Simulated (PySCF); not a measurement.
# The cost of calculations on Si2PNH8

Si2PNH8 (SMILES N[SiH2][SiH2]P) has 12 atoms, and is taken here as neutral and with spin multiplicity 1. An NMR calculation at the PBE0/pcSseg-1 level (129 basis functions) took 8.8 s in PySCF, on 1 thread of an Arm Neoverse V2. Every run below took under ten seconds.

Neighbour distances include: Si–P 2.25 Å, Si–Si 2.32 Å, Si–N 1.72 Å, P–H 1.38 Å. NMR calculations, run with PySCF 2.14.0 (with in-house routines). Settings: density fitting. Each one ran with 1 thread of an Arm Neoverse V2.

| Method | Basis | Mean H shielding (ppm) | HOMO–LUMO gap (eV) | Wall time | Notes |
| --- | --- | --- | --- | --- | --- |
| PBE0 | pcSseg-1 (129 functions) | 29.22 | 6.80 | 8.8 s | also field gradients |
| mPW1PW91 | 3-21G (64 functions) | 31.20 | 6.64 | 3.0 s |  |

No cost ratio is given, since the runs differ in settings.

Times are wall-clock times, each measured once on a shared host, where other jobs can slow it. Results belong to these settings; their convergence is not shown here.
